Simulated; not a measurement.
# Timings for C2H6B2FLi: r²SCAN and PBE0

C2H6B2FLi has 12 atoms, and is taken here as neutral and with spin multiplicity 3, which need not be its ground state. A run at the PBE0/def2-TZVPD level (259 basis functions) took 19 s, on 2 threads of an Intel Xeon at 2.7 GHz.

Neighbour distances include: B–F 1.44 Å, Li–F 1.79 Å, B–C 1.49 to 1.57 Å, Li–C 2.12 Å. Single point, run with an electronic-structure code. Settings: def2-TZVPD (259 functions); unrestricted. PBE0 took 19 s on 2 threads of an Intel Xeon at 2.7 GHz. Result: energy −236.66508 hartree.

Another geometry was used too. Neighbour distances include: B–F 1.46 Å, Li–F 1.70 Å, B–C 1.48 to 1.58 Å, Li–C 2.39 Å. Single point, computed with an electronic-structure code. Settings: def2-SVP (109 functions); unrestricted; no search from other starts. r²SCAN-D4 took 2.8 s on 2 threads of an Intel Xeon at 2.7 GHz. Result: energy −236.55356 hartree.

The PBE0/def2-TZVPD run was launched with `dft run input.yaml --threads 2 --pin off --max-ram 4350MiB --events-out events.jsonl --progress --plain --runs-dir runs`.

Each time is the wall time of a single run on a shared host, where other jobs can slow it. The times of the program are those of a development build of December 2026. Unless noted, its times include a search for a lower state from other starts. Results belong to these settings; their convergence is not shown here.
